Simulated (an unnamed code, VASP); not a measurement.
# How long does HSE06 take for Hg3S2F2?

The system is a crystal of composition Hg3S2F2. A run at the HSE06 level (14 atoms, 4×4×4 k mesh) needed 4.7 min in the unnamed code, on 4 threads of an Intel Xeon 6975P-C (Granite Rapids).

Cell: 14 atoms, space group I2_13, edges of 7.086 Å, angles of 109.5°, 19.57 Å³ per atom. Single points with forces, stress, DOS, Bader charges, populations and fields on a grid, run with the unnamed code. Settings: no spin polarisation. Hardware for each run: 4 threads of an Intel Xeon 6975P-C (Granite Rapids).

| Method | Basis | k mesh | Gap (eV) | Pressure (GPa) | Largest force (eV/Å) | Wall time | Notes |
| --- | --- | --- | --- | --- | --- | --- | --- |
| r²SCAN | PAW (an earlier set), 500 eV | 6×6×6 | 2.42 | 0.0 | 0.010 | 73 s | also bands on a path |
| HSE06 | PAW (an earlier set), 420 eV | 4×4×4 | 3.26 | 0.7 | 0.239 | 4.7 min | also bands on a path |
| PBE0 | PAW (an earlier set), 420 eV | 4×4×4 | 3.95 | 0.5 | 0.242 | 1.8 min |  |

No ratio to r²SCAN is drawn for HSE06 or PBE0, since the runs differ in settings.

Another cell: 14 atoms, space group I2_13, edges of 7.093 Å, angles of 109.5°, 19.63 Å³ per atom. Single points with forces and stress, run with VASP 6.6.1. Settings: a 4×4×4 k mesh; no spin polarisation.

| Method | Basis | Gap (eV) | Pressure (GPa) | Largest force (eV/Å) | Hardware | Notes |
| --- | --- | --- | --- | --- | --- | --- |
| PBE | PAW (F, Hg, S), 520 eV | 1.95 | 2.8 | 0.175 | 1 MPI rank, Intel Xeon Platinum 8488C (Sapphire Rapids) |  |
| r²SCAN | PAW (F, Hg, S), 580 eV | 2.37 | 0.1 | 0.014 | 1 MPI rank, AMD EPYC 7R13 (Zen 3) | also field gradients |

Starting cell: 14 atoms, space group I2_13, edges of 7.118 Å, angles of 109.5°, 19.83 Å³ per atom. Relaxation of cell and atoms, run with the unnamed code. Further output: DOS, Bader charges, populations and fields on a grid. Settings: plane waves to 500 eV with PAW; a 5×5×5 k mesh; no spin polarisation; started from an earlier run. r²SCAN took 6.7 min on 2 threads of an Arm Neoverse V1. Result: relaxed volume 19.56 Å³/atom, gap 2.44 eV.

The HSE06 run was launched with `dft run input.yaml --threads 4 --pin off --max-ram 10240MiB --backend cpu --events-out ev --progress --plain --runs-dir out`.

Each time is the wall time of a single run on a host shared with other jobs, which makes it rough. The unnamed code was a development build of December 2026, and later builds may differ in speed. Gaps are read on the k mesh, which can miss the band edges. The results hold for the settings shown, and need not be converged.
